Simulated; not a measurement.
# Al2H2 at 10 levels of theory: results, times and hardware

Al2H2 has 4 atoms, and is taken here as neutral and with spin multiplicity 5, which need not be its ground state. A run at the CCSD(T)/def2-TZVPP level (112 basis functions) took 1.6 s, on 4 threads of an Arm Neoverse V1, building on an earlier run.

Neighbour distances: Al–Al 2.57 Å, Al–H 1.75 Å. Single points, computed with an electronic-structure code. Settings: unrestricted; started from an earlier run. Hardware for each run: 4 threads of an Arm Neoverse V1.

| Method | Basis | Energy (hartree) | Correlation energy (hartree) | Wall time | Notes |
| --- | --- | --- | --- | --- | --- |
| LDA | def2-TZVP (86 functions) | −483.73693 | – | 0.80 s | no search from other starts |
| PBE-D4 | def2-TZVP (86 functions) | −485.59164 | – | 2.0 s | no search from other starts |
| r²SCAN-D4 | def2-TZVP (86 functions) | −485.82037 | – | 6.0 s | no search from other starts |
| B3LYP-D4 | def2-TZVP (86 functions) | −485.90208 | – | 1.3 s | no search from other starts |
| PBE0-D4 | def2-TZVP (86 functions) | −485.63832 | – | 3.5 s |  |
| r²SCANh-D4 | def2-TZVP (86 functions) | −485.81532 | – | 2.9 s | no search from other starts |
| B2PLYP | def2-TZVP (86 functions) | −485.61334 | – | 1.3 s | 10 frozen orbitals; no search from other starts |
| MP2 | def2-TZVP (86 functions) | −484.94784 | −0.08799 | 0.30 s | 10 frozen orbitals; no search from other starts |
| RPA@PBE | def2-TZVP (86 functions) | −485.06989 | −0.26575 | 2.3 s | 10 frozen orbitals; no search from other starts |
| CCSD(T) | def2-TZVPP (112 functions) | −484.98359 | −0.12315 | 1.6 s | 10 frozen orbitals; no search from other starts |

No ratio to PBE-D4/def2-TZVP is drawn for the higher levels, because of different settings or a start from an earlier run.

The CCSD(T)/def2-TZVPP run was launched with `dft run in.yaml --threads 4 --pin off --events-out ev --progress --plain --max-ram 3916MiB`.

Each time is the wall time of a single run on a shared host, where other jobs can slow it. The program was a development build of December 2026, and later builds may differ in speed. Unless noted, its times include a search for a lower state from other starts. Results belong to these settings; their convergence is not shown here.
